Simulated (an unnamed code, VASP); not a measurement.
# The cost of calculations on PbGeSe2

The system is a crystal of composition PbGeSe2. A run at the HSE06 level (4 atoms, 4×4×4 k mesh) took 58 s in the unnamed code, on 4 threads of an Arm Neoverse N1.

Cell: 4 atoms, space group R-3m, edges of 7.277 Å, angles of 33.2°, 25.73 Å³ per atom. Single points with forces and stress, computed with the unnamed code. Settings: no spin polarisation.

| Method | Basis | k mesh | Gap (eV) | Pressure (GPa) | Largest force (eV/Å) | Wall time | Hardware |
| --- | --- | --- | --- | --- | --- | --- | --- |
| PBE | PAW, 420 eV | 6×6×6 | 0.12 | 1.1 | 0.034 | 3.2 s | 4 threads, Arm Neoverse N1 |
| r²SCAN | PAW, 500 eV | 6×6×6 | 0.32 | 0.0 | 0.002 | 6.8 s | 2 threads, AMD EPYC 7B13 (Zen 3) |
| HSE06 | PAW, 420 eV | 4×4×4 | 0.48 | −0.3 | 0.012 | 58 s | 4 threads, Arm Neoverse N1 |

No ratio to PBE is drawn for r²SCAN or HSE06, since the runs differ in hardware or settings.

Starting cell: 4 atoms, space group R-3m, edges of 7.322 Å, angles of 33.2°, 26.25 Å³ per atom. Relaxation of cell and atoms, run with VASP 6.6.1. Settings: plane waves to 600 eV with PAW (Ge_d, Pb_d, Se); a 6×6×6 k mesh; no spin polarisation. r²SCAN result: relaxed volume 25.73 Å³/atom, gap 0.32 eV.

The HSE06 run was launched with `dft run input.yaml --threads 4 --pin off --max-ram 3686MiB --backend cpu --events-out ev --progress --plain --runs-dir out`.

Each time is the wall time of a single run on a host shared with other jobs, which makes it rough. The times of the unnamed code are those of a development build of December 2026. Gaps are read on the k mesh, which can miss the band edges. Results belong to these settings; their convergence is not shown here.
